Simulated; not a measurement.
# The cost of calculations on CH5AlN

CH5AlN (SMILES [CH2+][NH][AlH2]) has 8 atoms, and is taken here with a charge of +1 and with spin multiplicity 1. A run at the CCSD(T)/def2-TZVPP level (174 basis functions) needed 13 s, on 2 threads of an Intel Xeon Platinum 8488C (Sapphire Rapids). Every run below took under a minute.

Neighbour distances include: Al–N 1.95 Å, C–N 1.27 Å, Al–H 1.56 Å, N–H 1.02 Å. The geometry need not be a minimum. Single points, run with an electronic-structure code. Settings: def2-TZVPP (174 functions). Each run used 2 threads of an Intel Xeon Platinum 8488C (Sapphire Rapids).

| Method | Energy (hartree) | Correlation energy (hartree) | HOMO–LUMO gap (eV) | Wall time | Notes |
| --- | --- | --- | --- | --- | --- |
| PBE-D4 | −337.81339 | – | – | 1.1 s |  |
| r²SCAN-D4 | −337.98919 | – | – | 2.0 s |  |
| B3LYP-D4 | −338.11349 | – | – | 1.4 s |  |
| PBE0-D4 | −337.84652 | – | 6.12 | 1.4 s |  |
| ωB97M-V | −338.01295 | – | – | 3.8 s |  |
| CCSD(T) | −337.44792 | −0.47969 | – | 13 s | 7 frozen orbitals |

On like hardware and at like settings, r²SCAN-D4 took about 1.8 times as long as PBE-D4, ωB97M-V about 3.4 times and CCSD(T) about 11 times.

The CCSD(T) run was launched with `dft run in.yaml --threads 2 --pin off --events-out ev --progress --plain --max-ram 4352MiB`.

Each time is the wall time of a single run on a shared host, where other jobs can slow it. The times of the program are those of a development build of December 2026. Unless noted, its times include a search for a lower state from other starts. Results belong to these settings; their convergence is not shown here.
